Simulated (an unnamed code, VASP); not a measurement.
The cost of calculations on Mo2Te4

The system is a slab of composition Mo2Te4. A run at the HSE06 level (6 atoms, 6×6×1 k mesh) finished in 5.1 min in the unnamed code, on 4 threads of an Arm Neoverse V1.

Cell: 6 atoms, edges of 3.538, 3.538 and 45.534 Å, angles of 90°, 90° and 120°. Single points with forces and stress, computed with the unnamed code. Settings: no spin polarisation. Each one ran with 4 threads of an Arm Neoverse V1.

Method  Basis        k mesh   Gap (eV)  Largest force (eV/Å)  Wall time  Notes
PBE     PAW, 420 eV  12×12×1  1.08      0.268                 29 s       also bands on a path
r²SCAN  PAW, 500 eV  6×6×1    1.15      0.045                 15 s
HF      PAW, 420 eV  6×6×1    5.24      0.655                 7.4 min    also bands on a path and fields on a grid
HSE06   PAW, 420 eV  6×6×1    1.50      0.328                 5.1 min    also bands on a path
PBE0    PAW, 420 eV  6×6×1    2.15      0.326                 5.3 min    also bands on a path

No ratio to PBE is drawn for r²SCAN, HSE06 or PBE0, since the runs differ in settings.

The cell is the same as above. Single points with forces and stress, computed with VASP 6.6.1. Settings: no spin polarisation. Each run used 1 MPI rank on an Intel Xeon.

Method  Basis                    k mesh   Gap (eV)  Largest force (eV/Å)  Notes
PBE     PAW (Mo_sv, Te), 400 eV  12×12×1  1.08      0.284
r²SCAN  PAW (Mo_sv, Te), 440 eV  12×12×1  1.16      0.066                 also fields on a grid
PBE0    PAW (Mo_sv, Te), 400 eV  6×6×1    2.17      0.347

Another structure of this composition, at the start: 6 atoms, edges of 3.500, 3.500 and 40.969 Å, angles of 90°, 90° and 120°. Relaxations of the atoms and part of the cell, run with the unnamed code. Settings: a 12×12×1 k mesh; no spin polarisation. Hardware for each run: 8 threads of an Arm Neoverse V2.

Method         Basis        Gap (eV)  Wall time
PBE            PAW, 420 eV  1.06      43 s
r²SCAN-D3(BJ)  PAW, 500 eV  1.12      69 s

No cost ratio is given, since the runs differ in settings.

The HSE06 run was launched with:
    dft run input.yaml --threads 4 --pin off --max-ram 7372MiB --backend cpu --events-out ev --progress --plain --runs-dir out

Each time is the wall time of a single run on a host shared with other jobs, which makes it rough. The times of the unnamed code are those of a development build of December 2026. Gaps lie between the cell's highest filled and lowest empty level on the k mesh. Results belong to these settings; their convergence is not shown here.
